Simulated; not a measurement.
# Timings for LuPt: PBE, HSE06 and more

The system is a crystal of composition LuPt. A run at the HSE06 level (2 atoms, 6×6×6 k mesh) needed 36 s, on 2 threads of an Arm Neoverse V2. Every run below took under a minute.

Cell: 2 atoms, space group Pm-3m, edges of 3.434 Å, angles of 90°, 20.26 Å³ per atom. Single points with forces and stress, computed with an electronic-structure code. Settings: no spin polarisation. Each one ran with 2 threads of an Arm Neoverse V2.

| Method | Basis | k mesh | Gap (eV) | Pressure (GPa) | Wall time | Notes |
| --- | --- | --- | --- | --- | --- | --- |
| PBE | PAW, 420 eV | 10×10×10 | none | 0.0 | 1.6 s |  |
| r²SCAN | PAW, 500 eV | 10×10×10 | none | −3.1 | 6.2 s | also populations and fields on a grid |
| HSE06 | PAW, 420 eV | 6×6×6 | none | −1.6 | 36 s | also populations and fields on a grid |

No ratio to PBE is drawn for r²SCAN or HSE06, since the runs differ in settings.

The HSE06 run was launched with `dft run input.yaml --threads 2 --pin off --max-ram 2662MiB --backend cpu --events-out ev --progress --plain --runs-dir out`.

Each time is the wall time of a single run on a shared host, where other jobs can slow it. The program was a development build of December 2026, and later builds may differ in speed. Results belong to these settings; their convergence is not shown here.
